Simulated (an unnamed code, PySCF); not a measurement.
# The cost of calculations on C2H6Se2

C2H6Se2 (SMILES C[Se][Se]C) has 10 atoms, and is taken here as neutral and with spin multiplicity 1. A run at the CCSD(T)/def2-TZVPP level (242 basis functions) took 2.2 min in the unnamed code, on 4 threads of an Intel Xeon Platinum 8488C (Sapphire Rapids).

Neighbour distances: Se–Se 2.31 Å, C–Se 1.95 Å, C–H 1.09 Å. Single points, computed with the unnamed code. Each run used 4 threads of an Intel Xeon Platinum 8488C (Sapphire Rapids).

| Method | Basis | Energy (hartree) | Correlation energy (hartree) | HOMO–LUMO gap (eV) | Dipole (D) | Wall time | Notes |
| --- | --- | --- | --- | --- | --- | --- | --- |
| LDA | def2-TZVPP (242 functions) | −4875.37013 | – | 3.42 | – | 0.85 s |  |
| revPBE-D4 | def2-TZVPP (242 functions) | −4882.58335 | – | 3.57 | – | 1.2 s |  |
| B97M-V | def2-TZVPP (242 functions) | −4882.10262 | – | 4.19 | – | 6.0 s |  |
| r²SCAN-D4 | def2-TZVPP (242 functions) | −4882.90722 | – | 3.93 | 1.97 | 2.6 s | also forces |
| HSE06-D4 | def2-TZVPP (242 functions) | −4882.31985 | – | 4.76 | – | 3.5 s |  |
| LC-ωPBE | def2-TZVPP (242 functions) | −4882.26940 | – | 10.33 | – | 1.8 s |  |
| PBE0-D4 | def2-TZVPP (242 functions) | −4882.31913 | – | 5.53 | – | 2.3 s |  |
| PBE-QIDH | def2-TZVPP (242 functions) | −4881.66640 | – | – | – | 4.0 s | 20 frozen orbitals |
| MP2 | def2-QZVPP (472 functions) | −4880.59102 | −1.53229 | – | – | 21 s | 20 frozen orbitals |
| RPA@PBE | def2-TZVPP (242 functions) | −4880.33265 | −1.43045 | – | – | 5.5 s | 20 frozen orbitals |
| CCSD(T) | def2-TZVPP (242 functions) | −4879.93253 | −0.97277 | – | – | 2.2 min | 20 frozen orbitals |

At the same numerical settings on the same kind of machine, PBE-QIDH/def2-TZVPP took about 3.3 times as long as revPBE-D4/def2-TZVPP, RPA@PBE/def2-TZVPP about 4.6 times and CCSD(T)/def2-TZVPP about 110 times. No ratio to revPBE-D4/def2-TZVPP is drawn for r²SCAN-D4/def2-TZVPP or MP2/def2-QZVPP, since the runs differ in settings.

Another geometry was used too. Neighbour distances: Se–Se 2.31 Å, C–Se 1.95 Å, C–H 1.10 Å. Single points, computed with PySCF 2.14.0 (with in-house routines). Settings: def2-TZVP (194 functions); density fitting. Each one ran with 1 thread of an Arm Neoverse N1.

| Method | Energy (hartree) | HOMO–LUMO gap (eV) | Dipole (D) |
| --- | --- | --- | --- |
| PBE-D3(BJ) | −4882.15128 | 3.50 | 1.82 |
| r²SCAN-D3(BJ) | −4882.90513 | 3.91 | 1.95 |
| HF | −4878.95640 | 11.44 | 2.12 |
| HSE06 | −4882.28870 | 4.72 | 1.91 |

The CCSD(T)/def2-TZVPP run was launched with `dft run in.yaml --threads 4 --pin off --events-out ev --progress --plain --max-ram 10444MiB`.

Each time is the wall time of a single run on a host shared with other jobs, which makes it rough. The times of the unnamed code are those of a development build of December 2026. Unless noted, its times include a search for a lower state from other starts. Results belong to these settings; their convergence is not shown here.
